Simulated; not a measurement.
# Timings for Si3NH6: HF and r²SCAN

Si3NH6 (SMILES [SiH3][N+]#[Si][SiH3]) has 10 atoms, and is taken here with a charge of +1 and with spin multiplicity 1. A run at the r²SCAN-D4/def2-SVP level (98 basis functions) took 1.5 s, on 1 thread of an Intel Xeon 6975P-C (Granite Rapids). Every run below took under ten seconds.

Neighbour distances: Si–Si 2.34 Å, Si–N 1.58 to 1.80 Å, Si–H 1.46 to 1.47 Å. Single points, run with an electronic-structure code. Each one ran with 1 thread of an Intel Xeon 6975P-C (Granite Rapids).
- r²SCAN-D4 (def2-SVP, 98 functions; no search from other starts): 1.5 s; energy −926.09789 hartree, HOMO–LUMO gap 3.89 eV
- HF (STO-3G, 38 functions): 0.16 s; energy −913.85471 hartree

No cost ratio is given, since the runs differ in settings.

The r²SCAN-D4/def2-SVP run was launched with `dft run input.yaml --threads 1 --pin off --max-ram 2610MiB --events-out events.jsonl --progress --plain --runs-dir runs`.

Each time is the wall time of a single run on a host shared with other jobs, which makes it rough. The times of the program are those of a development build of December 2026. Unless noted, its times include a search for a lower state from other starts. The results hold for the settings shown, and need not be converged.
